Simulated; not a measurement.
# What PBE and r²SCAN cost for Hf3H8

The system is a crystal of composition Hf3H8. A run at the r²SCAN level (11 atoms, 8×8×8 k mesh) finished in 2.7 min, on 1 thread of an Arm Neoverse N1. Every run below took under five minutes.

Cell: 11 atoms, space group Pm-3m, edges of 4.654 Å, angles of 90°, 9.17 Å³ per atom. Single points with forces, stress, bands on a path, DOS, populations and fields on a grid, run with an electronic-structure code. Settings: an 8×8×8 k mesh; no spin polarisation. Hardware for each run: 1 thread of an Arm Neoverse N1.
- PBE (plane waves to 420 eV with PAW): 91 s; no gap, pressure 0.0 GPa, largest force 0.000 eV/Å
- PBEsol (plane waves to 420 eV with PAW): 78 s; no gap, pressure −3.5 GPa, largest force 0.005 eV/Å
- r²SCAN (plane waves to 500 eV with PAW): 2.7 min; no gap, pressure −1.9 GPa, largest force 0.109 eV/Å

No ratio to PBE is drawn for r²SCAN, since the runs differ in settings.

The r²SCAN run was launched with `dft run input.yaml --threads 1 --pin off --max-ram 2560MiB --backend cpu --events-out ev --progress --plain --runs-dir out`.

Times are wall-clock times, each measured once on a shared host, where other jobs can slow it. The times of the program are those of a development build of December 2026. Results belong to these settings; their convergence is not shown here.
